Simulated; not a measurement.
# C5H7B2FO at 3 levels of theory: results, times and hardware

C5H7B2FO (SMILES CC1=CBC=COB1F) has 16 atoms, and is taken here as neutral and with spin multiplicity 1. A run at the CCSD(T)/def2-SVP level (161 basis functions) took 51 s, on 4 threads of an Arm Neoverse V2. Every run below took under a minute.

Neighbour distances include: C–O 1.34 Å, B–F 1.34 Å, B–O 1.38 Å, C–C 1.36 to 1.51 Å. Single points, computed with an electronic-structure code. Each run used 4 threads of an Arm Neoverse V2.

| Method | Basis | Energy (hartree) | Correlation energy (hartree) | Wall time | Notes |
| --- | --- | --- | --- | --- | --- |
| MP2 | def2-TZVPP (377 functions) | −418.80287 | −1.45970 | 12 s | 9 frozen orbitals |
| CCSD(T) | def2-SVP (161 functions) | −418.14604 | −1.28053 | 51 s | 9 frozen orbitals |

No cost ratio is given, since the runs differ in settings.

Another geometry was used too. Neighbour distances include: C–O 1.34 Å, B–F 1.34 Å, B–O 1.34 Å, C–C 1.34 to 1.50 Å. Single point, run with an electronic-structure code. Settings: def2-SVP (161 functions); no search from other starts. r²SCAN-D4 took 1.9 s on 4 threads of an Arm Neoverse V2. Result: energy −419.05839 hartree.

The CCSD(T)/def2-SVP run was launched with `dft run input.yaml --threads 4 --pin off --max-ram 7830MiB --events-out events.jsonl --progress --plain --runs-dir runs`.

Each time is the wall time of a single run on a host shared with other jobs, which makes it rough. The times of the program are those of a development build of December 2026. Unless noted, its times include a search for a lower state from other starts. The results hold for the settings shown, and need not be converged.
